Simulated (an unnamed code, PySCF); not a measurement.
# What PBE cost for NaHF

NaHF has 3 atoms, and is taken here with a charge of +1 and with spin multiplicity 1.

Neighbour distances: Na–F 2.13 Å, F–H 0.93 Å. Single points, run with PySCF 2.14.0 (with in-house routines). Settings: def2-TZVP (69 functions); density fitting. Each run used 1 thread of an Arm Neoverse N1.

| Method | Energy (hartree) | HOMO–LUMO gap (eV) | Wall time |
| --- | --- | --- | --- |
| BLYP-D3(BJ) | −262.59022 | 8.94 | 1.3 s |
| PBE-D3(BJ) | −262.38397 | 9.23 | 1.3 s |
| r²SCAN-D3(BJ) | −262.52856 | 10.78 | 2.3 s |
| HF | −261.76061 | 19.71 | 0.25 s |
| B3LYP-D3(BJ) | −262.61260 | 11.36 | 0.80 s |
| HSE06 | −262.42351 | 11.46 | 1.6 s |
| PBE0-D3(BJ) | −262.40177 | 12.16 | 0.79 s |

No ratio to PBE-D3(BJ) is drawn for the higher levels, because of different settings or a very short run.

Another geometry was used too. Neighbour distances: Na–F 2.29 Å, F–H 1.06 Å. Single point with forces, run with the unnamed code. Settings: def2-TZVPD (82 functions), CCSD(T) on 1 thread of an Arm Neoverse V1. Result: energy −262.19271 hartree, correlation energy −0.45185 hartree.

The CCSD(T)/def2-TZVPD run was launched with `dft run input.yaml --threads 1 --pin off --max-ram 2560MiB --backend cpu --events-out ev --progress --plain --runs-dir out`.

Times are wall-clock times, each measured once on a host shared with other jobs, which makes it rough. The unnamed code was a development build of December 2026. Results belong to these settings; their convergence is not shown here.
